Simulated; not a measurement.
The cost of calculations on C2H7BrSi

C2H7BrSi (SMILES C[SiH](C)Br) has 11 atoms, and is taken here as neutral and with spin multiplicity 1. A run at the CCSD(T)/def2-TZVPP level (250 basis functions) took 92 s, on 4 threads of an Intel Xeon at 2.6 GHz. Every run below took under five minutes.

Neighbour distances: Si–Br 2.24 Å, Si–C 1.86 Å, Si–H 1.49 Å, C–H 1.09 Å. Single points, computed with an electronic-structure code. Each one ran with 4 threads of an Intel Xeon at 2.6 GHz.

Method     Basis                       Energy (hartree)  Correlation energy (hartree)  HOMO–LUMO gap (eV)  Dipole (D)  Wall time  Notes
LDA        def2-TZVPP (250 functions)  −2938.68657       –                             6.34                –           1.1 s
BLYP-D4    def2-TZVPP (250 functions)  −2944.17070       –                             6.46                –           1.6 s
B97M-V     def2-TZVPP (250 functions)  −2943.65711       –                             7.26                –           6.0 s
r²SCAN-D4  def2-TZVPP (250 functions)  −2944.09967       –                             7.21                2.27        3.4 s      also forces
BHLYP-D4   def2-TZVPP (250 functions)  −2944.14090       –                             10.73               –           2.6 s
HSE06-D4   def2-TZVPP (250 functions)  −2943.66788       –                             7.90                –           2.8 s
PBE0-D4    def2-TZVPP (250 functions)  −2943.67596       –                             8.67                –           2.5 s
PBE-QIDH   def2-TZVPP (250 functions)  −2943.26731       –                             –                   –           4.5 s      16 frozen orbitals
MP2        def2-QZVPP (483 functions)  −2942.45205       −1.10893                      –                   –           18 s       16 frozen orbitals
RPA@PBE    def2-TZVPP (250 functions)  −2942.48897       −1.25647                      –                   –           3.7 s      16 frozen orbitals
CCSD(T)    def2-TZVPP (250 functions)  −2942.11340       −0.83255                      –                   –           92 s       16 frozen orbitals

With matching settings and hardware, PBE-QIDH/def2-TZVPP took about 4.1 times as long as LDA/def2-TZVPP, RPA@PBE/def2-TZVPP about 3.4 times and CCSD(T)/def2-TZVPP about 84 times. No ratio to LDA/def2-TZVPP is drawn for r²SCAN-D4/def2-TZVPP or MP2/def2-QZVPP, since the runs differ in settings.

The CCSD(T)/def2-TZVPP run was launched with:
    dft run in.yaml --threads 4 --pin off --events-out ev --progress --plain --max-ram 10444MiB

Times are wall-clock times, each measured once on a shared host, where other jobs can slow it. The program was a development build of December 2026, and later builds may differ in speed. Unless noted, its times include a search for a lower state from other starts. The results hold for the settings shown, and need not be converged.
